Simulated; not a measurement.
# What PBE and r²SCAN cost for Mg3Zn2O5

The system is a crystal of composition Mg3Zn2O5. A run at the r²SCAN level (10 atoms, 12×12×12 k mesh) took 3.7 min, on 4 threads of an Intel Xeon at 2.5 GHz (Skylake/Cascade Lake).

Cell: 10 atoms, space group I4/mmm, edges of 10.933 Å, angles of 164.1°, 164.1° and 22.6°, 9.85 Å³ per atom. Single points, computed with an electronic-structure code. Settings: a 12×12×12 k mesh; no spin polarisation. Each one ran with 4 threads of an Intel Xeon at 2.5 GHz (Skylake/Cascade Lake).

| Method | Basis | Gap (eV) | Pressure (GPa) | Largest force (eV/Å) | Wall time | Notes |
| --- | --- | --- | --- | --- | --- | --- |
| PBE | PAW, 420 eV | 2.06 | – | – | 25 s | started from an earlier run; also analysis of states |
| PBEsol | PAW, 420 eV | 1.98 | −5.6 | 0.097 | 2.1 min | also forces, stress, bands on a path, DOS, Bader charges, populations and fields on a grid |
| r²SCAN | PAW, 500 eV | 2.70 | −6.3 | 0.081 | 3.7 min | also forces, stress, bands on a path, DOS, Bader charges, populations and fields on a grid |

No ratio to PBE is drawn for r²SCAN, since the runs differ in settings.

The r²SCAN run was launched with `dft run input.yaml --threads 4 --pin off --max-ram 8192MiB --backend cpu --events-out ev --progress --plain --runs-dir out`.

Times are wall-clock times, each measured once on a shared host, where other jobs can slow it. The program was a development build of December 2026, and later builds may differ in speed. Gaps are read on the k mesh, which can miss the band edges. The results hold for the settings shown, and need not be converged.
